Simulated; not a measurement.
# How long does PBE0 take for C3H8AlIn?

C3H8AlIn has 13 atoms, and is taken here as neutral and with spin multiplicity 3, which need not be its ground state. A run at the PBE0/def2-SVPD level (180 basis functions) took 34 s, on 2 threads of an Arm Neoverse V1. Every run below took under a minute.

Neighbour distances include: In–Al 2.82 Å, Al–C 1.96 to 2.00 Å, C–C 1.35 Å, Al–H 1.70 to 1.71 Å. Single point, computed with an electronic-structure code. Settings: def2-SVPD (180 functions); unrestricted; core potential. PBE0 took 34 s on 2 threads of an Arm Neoverse V1. Result: energy −551.13769 hartree.

Another geometry was used too. Neighbour distances include: In–Al 2.88 Å, Al–C 1.98 to 2.07 Å, C–C 1.34 Å, Al–H 1.68 Å. Single point, run with an electronic-structure code. Settings: def2-SVP (126 functions); unrestricted; no search from other starts; core potential. r²SCAN-D4 took 9.9 s on 2 threads of an Arm Neoverse V1. Result: energy −551.35762 hartree.

The PBE0/def2-SVPD run was launched with `dft run input.yaml --threads 2 --pin off --max-ram 4350MiB --events-out events.jsonl --progress --plain --runs-dir runs`.

Each time is the wall time of a single run on a host shared with other jobs, which makes it rough. The program was a development build of December 2026, and later builds may differ in speed. Unless noted, its times include a search for a lower state from other starts. The results hold for the settings shown, and need not be converged.
